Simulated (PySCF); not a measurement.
Timings for C5H8FNO: B97-D and PBE0

C5H8FNO (SMILES [H]N=C1CC(OC)C1F) has 16 atoms, and is taken here as neutral and with spin multiplicity 1. An NMR calculation at the PBE0/pcSseg-1 level (176 basis functions) took 24 s in PySCF, on 1 thread of an Arm Neoverse V1.

Neighbour distances include: C–F 1.37 Å, C–O 1.39 to 1.41 Å, C–N 1.25 Å, C–C 1.51 to 1.56 Å. NMR calculations, computed with PySCF 2.14.0 (with in-house routines). Settings: pcSseg-1 (176 functions); density fitting. Each one ran with 1 thread of an Arm Neoverse V1.

Method  Mean C shielding (ppm)  Mean H shielding (ppm)  HOMO–LUMO gap (eV)  Wall time  Notes
B97-D   89.7                    27.10                   4.10                33 s
PBE0    95.1                    27.00                   6.57                24 s       also field gradients

No cost ratio is given, since the runs differ in settings.

Times are wall-clock times, each measured once on a host shared with other jobs, which makes it rough. The results hold for the settings shown, and need not be converged.
